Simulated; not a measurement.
# Timings for C2H3FLi: r²SCAN and PBE0

C2H3FLi (SMILES C=[CH][Li-][F]) has 7 atoms, and is taken here with a charge of −1 and with spin multiplicity 3, which need not be its ground state. A run at the PBE0/def2-TZVPD level (158 basis functions) took 27 s, on 1 thread of an Arm Neoverse V2.

Neighbour distances: C–C 1.36 Å, Li–F 1.69 Å, Li–C 2.10 Å, C–H 1.11 to 1.12 Å. Single point, run with an electronic-structure code. Settings: def2-TZVPD (158 functions); unrestricted. PBE0 took 27 s on 1 thread of an Arm Neoverse V2. Result: energy −185.16085 hartree.

Another geometry was used too. Neighbour distances: C–C 1.33 Å, Li–F 1.63 Å, Li–C 2.00 Å, C–H 1.09 to 1.11 Å. Single point, computed with an electronic-structure code. Settings: def2-SVPD (99 functions); unrestricted; no search from other starts. r²SCAN-D4 took 6.9 s on 1 thread of an Arm Neoverse V2. Result: energy −185.07485 hartree.

The PBE0/def2-TZVPD run was launched with `dft run input.yaml --threads 1 --pin off --max-ram 2610MiB --events-out events.jsonl --progress --plain --runs-dir runs`.

Times are wall-clock times, each measured once on a host shared with other jobs, which makes it rough. The program was a development build of December 2026, and later builds may differ in speed. Unless noted, its times include a search for a lower state from other starts. The results hold for the settings shown, and need not be converged.
